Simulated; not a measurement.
# The cost of calculations on C4H5FO2Se

C4H5FO2Se (SMILES C=C([Se]CF)C(=O)O) has 13 atoms, and is taken here as neutral and with spin multiplicity 1. A run at the r²SCAN-D4/def2-SVP level (155 basis functions) finished in 2.4 s, on 4 threads of an Arm Neoverse V1. Every run below took under ten seconds.

Neighbour distances include: C–Se 1.93 to 1.97 Å, C–F 1.36 Å, C–O 1.20 to 1.34 Å, C–C 1.33 to 1.48 Å. Single points, computed with an electronic-structure code. Each run used 4 threads of an Arm Neoverse V1.

| Method | Basis | Energy (hartree) | Wall time | Notes |
| --- | --- | --- | --- | --- |
| r²SCAN-D4 | def2-SVP (155 functions) | −2806.44524 | 2.4 s | no search from other starts |
| HF | STO-3G (58 functions) | −2771.74526 | 0.32 s |  |

No ratio is drawn from the two times, since the runs differ in settings.

The r²SCAN-D4/def2-SVP run was launched with `dft run input.yaml --threads 4 --pin off --max-ram 7830MiB --events-out events.jsonl --progress --plain --runs-dir runs`.

Each time is the wall time of a single run on a shared host, where other jobs can slow it. The program was a development build of December 2026, and later builds may differ in speed. Unless noted, its times include a search for a lower state from other starts. The results hold for the settings shown, and need not be converged.
